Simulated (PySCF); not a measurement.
C5H6F2O: results and run times by method

C5H6F2O (SMILES CC1CC1(F)C(=O)F) has 14 atoms, and is taken here as neutral and with spin multiplicity 1. An NMR calculation at the PBE0/pcSseg-1 level (166 basis functions) took 24 s in PySCF, on 1 thread of an Arm Neoverse V1. Every run below took under a minute.

Neighbour distances: C–F 1.36 to 1.38 Å, C–O 1.18 Å, C–C 1.47 to 1.52 Å, C–H 1.08 to 1.09 Å. NMR calculations, run with PySCF 2.14.0 (with in-house routines). Settings: pcSseg-1 (166 functions); density fitting. Each one ran with 1 thread of an Arm Neoverse V1.

Method  Mean C shielding (ppm)  Mean H shielding (ppm)  HOMO–LUMO gap (eV)  Wall time  Notes
OLYP    120.7                   30.21                   5.53                29 s       also field gradients
B97-2   124.0                   30.29                   7.64                31 s
PBE0    124.0                   30.20                   7.99                24 s       also field gradients and fields on a grid

No ratio to OLYP is drawn for B97-2 or PBE0, since the runs differ in settings.

Times are wall-clock times, each measured once on a host shared with other jobs, which makes it rough. The results hold for the settings shown, and need not be converged.
